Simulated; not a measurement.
# How long does r²SCAN take for C4H7AlO2?

C4H7AlO2 (SMILES [CH+]1OCC[O+]2[AlH2-][C-]12) has 14 atoms, and is taken here as neutral and with spin multiplicity 1. A run at the r²SCAN-D4/def2-SVP level (137 basis functions) needed 2.1 s, on 4 threads of an Arm Neoverse V1.

Neighbour distances include: Al–O 1.84 Å, Al–C 1.97 Å, C–O 1.38 to 1.48 Å, C–C 1.33 to 1.53 Å. Single points, computed with an electronic-structure code. Each one ran with 4 threads of an Arm Neoverse V1.

| Method | Basis | Energy (hartree) | Wall time | Notes |
| --- | --- | --- | --- | --- |
| r²SCAN-D4 | def2-SVP (137 functions) | −548.94082 | 2.1 s | no search from other starts |
| HF | STO-3G (46 functions) | −540.37182 | 0.18 s |  |

No cost ratio is given, since the runs differ in settings.

The r²SCAN-D4/def2-SVP run was launched with `dft run input.yaml --threads 4 --pin off --max-ram 7830MiB --events-out events.jsonl --progress --plain --runs-dir runs`.

Times are wall-clock times, each measured once on a host shared with other jobs, which makes it rough. The times of the program are those of a development build of December 2026. Unless noted, its times include a search for a lower state from other starts. Results belong to these settings; their convergence is not shown here.
